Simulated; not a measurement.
# AlSiNH3OCl: results and run times by method

AlSiNH3OCl (SMILES [OH][Al]([Cl])[N]=[SiH2]) has 8 atoms, and is taken here as neutral and with spin multiplicity 1. A run at the r²SCAN-D4/def2-SVP level (97 basis functions) needed 2.1 s, on 2 threads of an Arm Neoverse V2.

Neighbour distances include: Al–Cl 2.03 Å, Al–O 1.65 Å, Si–N 1.61 Å, Al–N 1.79 Å. Single points, run with an electronic-structure code. Hardware for each run: 2 threads of an Arm Neoverse V2.

| Method | Basis | Energy (hartree) | HOMO–LUMO gap (eV) | Wall time | Notes |
| --- | --- | --- | --- | --- | --- |
| r²SCAN-D4 | def2-SVP (97 functions) | −1123.46640 | 3.27 | 2.1 s | no search from other starts |
| HF | STO-3G (40 functions) | −1108.57413 | – | 0.18 s |  |

No cost ratio is given, since the runs differ in settings.

The r²SCAN-D4/def2-SVP run was launched with `dft run input.yaml --threads 2 --pin off --max-ram 4350MiB --events-out events.jsonl --progress --plain --runs-dir runs`.

Times are wall-clock times, each measured once on a host shared with other jobs, which makes it rough. The times of the program are those of a development build of December 2026. Unless noted, its times include a search for a lower state from other starts. The results hold for the settings shown, and need not be converged.
